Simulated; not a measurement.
# WO3 at 2 levels of theory: results, times and hardware

The system is a crystal of composition WO3. A run at the r²SCAN level (16 atoms, 4×3×4 k mesh) took 56 s, on 1 thread of an Arm Neoverse V1. Every run below took under a minute.

Cell: 16 atoms, space group Pnma, edges of 5.340, 7.468 and 5.238 Å, angles of 90°, 13.06 Å³ per atom. Single points with forces, stress, populations and field gradients, run with an electronic-structure code. Settings: a 4×3×4 k mesh; no spin polarisation. Each one ran with 1 thread of an Arm Neoverse V1.

| Method | Basis | Gap (eV) | Pressure (GPa) | Largest force (eV/Å) | Wall time |
| --- | --- | --- | --- | --- | --- |
| PBE | PAW, 420 eV | 1.05 | 4.0 | 0.045 | 29 s |
| r²SCAN | PAW, 500 eV | 1.33 | −2.1 | 0.080 | 56 s |

No cost ratio is given, since the runs differ in settings.

The r²SCAN run was launched with `dft run input.yaml --threads 1 --pin off --max-ram 2560MiB --backend cpu --events-out ev --progress --plain --runs-dir out`.

Each time is the wall time of a single run on a shared host, where other jobs can slow it. The times of the program are those of a development build of December 2026. Gaps are read on the k mesh, which can miss the band edges. The results hold for the settings shown, and need not be converged.
